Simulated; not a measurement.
# CdIn2S4 at 2 levels of theory: results, times and hardware

The system is a periodic cell of composition CdIn2S4. A run at the HSE06 level (56 atoms, 1×1×1 k mesh) finished in 49 s, on one NVIDIA H100 GPU and 4 threads of an AMD EPYC 7R13 (Zen 3). Every run below took under a minute.

Cell: 56 atoms, space group Fd-3m, edges of 10.849 Å, angles of 90°, 22.81 Å³ per atom. Single points with forces, populations and analysis of states, computed with an electronic-structure code. Settings: a 1×1×1 k mesh; no spin polarisation. Hardware for each run: one NVIDIA H100 GPU and 4 threads of an AMD EPYC 7R13 (Zen 3).
- r²SCAN (plane waves to 500 eV with PAW; also fields on a grid): 16 s; gap 2.00 eV, largest force 0.041 eV/Å
- HSE06 (plane waves to 420 eV with PAW): 49 s; gap 2.49 eV, largest force 0.157 eV/Å

No ratio is drawn from the two times, since the runs differ in settings.

The starting cell is the same as above. Relaxation of the atoms, run with an electronic-structure code. Further output: populations and analysis of states. Settings: plane waves to 420 eV with PAW; a 1×1×1 shifted k mesh; no spin polarisation; symmetry off. HSE06 took 58 s on one NVIDIA GB300 GPU and 8 threads of an Arm Neoverse V2. Result: gap 3.36 eV.

The HSE06 (single point) run was launched with `dft run in.yaml --threads 4 --pin off --max-ram 61750MiB --runs-dir r --events-out ev --progress --plain --backend cuda --devices 0, --max-vram 37GiB`.

Times are wall-clock times, each measured once on a shared host, where other jobs can slow it. Other jobs may have used the GPU too. The times of the program are those of a development build of December 2026. Gaps are read on the k mesh, which can miss the band edges. Results belong to these settings; their convergence is not shown here.
